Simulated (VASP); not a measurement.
The cost of calculations on Ni

The system is a crystal of composition Ni. A run at the r²SCAN level (8 atoms, 4×4×4 k mesh) needed 16 min in VASP, with 1 MPI rank on an Intel Xeon Platinum 8259CL (Cascade Lake).

Cell: 8 atoms, space group Pm-3n, edges of 4.413 Å, angles of 90°, 10.74 Å³ per atom. Single points with populations, run with VASP 6.6.1. Settings: plane waves to 520 eV with PAW (Ni); a 4×4×4 k mesh; spin-polarised.

Method  Gap (eV)  Pressure (GPa)  Net moment (μB)  Wall time  Hardware
PBEsol  none      −2.2            4.62             80 s       1 MPI rank, AMD EPYC 9R45 (Zen 5)
r²SCAN  none      1.0             5.68             16 min     1 MPI rank, Intel Xeon Platinum 8259CL (Cascade Lake)

No cost ratio is given, since the runs differ in hardware. The time of r²SCAN includes a first step with PBE, which took 84 s.

Each step of the r²SCAN run was launched with:
    mpirun -np 1 vasp_std > vasp.out

Times are wall-clock times, each measured once on a host shared with other jobs, which makes it rough. Results belong to these settings; their convergence is not shown here.
